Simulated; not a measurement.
# Timings for BN2H5ClF: PBE and B3LYP

BN2H5ClF has 10 atoms, and is taken here as neutral and with spin multiplicity 1. A geometry optimisation at the B3LYP-D4/def2-SVP level (99 basis functions) finished in 24 s, on 2 threads of an Arm Neoverse V1. Every run below took under a minute.

Neighbour distances at the start: B–Cl 1.85 Å, B–N 1.41 Å, F–H 0.93 Å, N–H 1.01 Å. No bond of normal length joins BN2H4Cl and HF, which come within 2.54 Å. Geometry optimisation, computed with an electronic-structure code. Settings: def2-SVP (99 functions). B3LYP-D4 took 24 s on 2 threads of an Arm Neoverse V1. Result: energy −697.24799 hartree, dipole 2.74 D.

Neighbour distances at the start: B–Cl 1.85 Å, B–N 1.41 Å, F–H 0.93 Å, N–H 1.02 Å. No bond of normal length joins BN2H4Cl and HF, which come within 2.53 Å. Geometry optimisation, computed with an electronic-structure code. Settings: def2-SVP (99 functions). PBE-D4 took 16 s on 2 threads of an Arm Neoverse V1. Result: energy −696.76258 hartree, dipole 2.73 D.

The B3LYP-D4 run was launched with `dft run input.yaml --threads 2 --pin off --max-ram 3072MiB --backend cpu --events-out ev --progress --plain --runs-dir out`.

Each time is the wall time of a single run on a host shared with other jobs, which makes it rough. The times of the program are those of a development build of December 2026. Unless noted, its times include a search for a lower state from other starts. The results hold for the settings shown, and need not be converged.
